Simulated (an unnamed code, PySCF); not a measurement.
# How long does CCSD(T) take for C5H10O2?

C5H10O2 (SMILES CCC1OCCO1) has 17 atoms, and is taken here as neutral and with spin multiplicity 1. A run at the CCSD(T)/def2-SVP level (148 basis functions) needed 36 s in the unnamed code, on 4 threads of an Arm Neoverse V1.

Neighbour distances: C–O 1.41 to 1.43 Å, C–C 1.52 to 1.54 Å, C–H 1.11 to 1.12 Å. Single points, run with the unnamed code. Hardware for each run: 4 threads of an Arm Neoverse V1.
- MP2 (def2-TZVPP, 357 functions; 7 frozen orbitals): 9.0 s; energy −346.32696 hartree, correlation energy −1.32264 hartree
- CCSD(T) (def2-SVP, 148 functions; 7 frozen orbitals): 36 s; energy −345.77591 hartree, correlation energy −1.16574 hartree

No ratio is drawn from the two times, since the runs differ in settings.

Another geometry was used too. Neighbour distances: C–O 1.41 Å, C–C 1.52 to 1.55 Å, C–H 1.09 to 1.11 Å. NMR calculation, run with PySCF 2.14.0 (with in-house routines). Settings: pcSseg-1 (169 functions); density fitting; continuum solvent, cyclohexane; B97-2. Result: mean C shielding 130.3 ppm, mean H shielding 28.98 ppm, HOMO–LUMO gap 8.75 eV.

Another geometry was used too. Neighbour distances: C–O 1.41 Å, C–C 1.52 to 1.53 Å, C–H 1.09 to 1.11 Å. Single point, run with the unnamed code. Settings: def2-SVP (148 functions); no search from other starts. r²SCAN-D4 took 2.0 s on 4 threads of an Arm Neoverse V1. Result: energy −346.52620 hartree.

The CCSD(T)/def2-SVP run was launched with `dft run input.yaml --threads 4 --pin off --max-ram 8700MiB --events-out events.jsonl --progress --plain --runs-dir runs`.

Each time is the wall time of a single run on a host shared with other jobs, which makes it rough. The unnamed code was a development build of December 2026, and later builds may differ in speed. Unless noted, its times include a search for a lower state from other starts. Results belong to these settings; their convergence is not shown here.
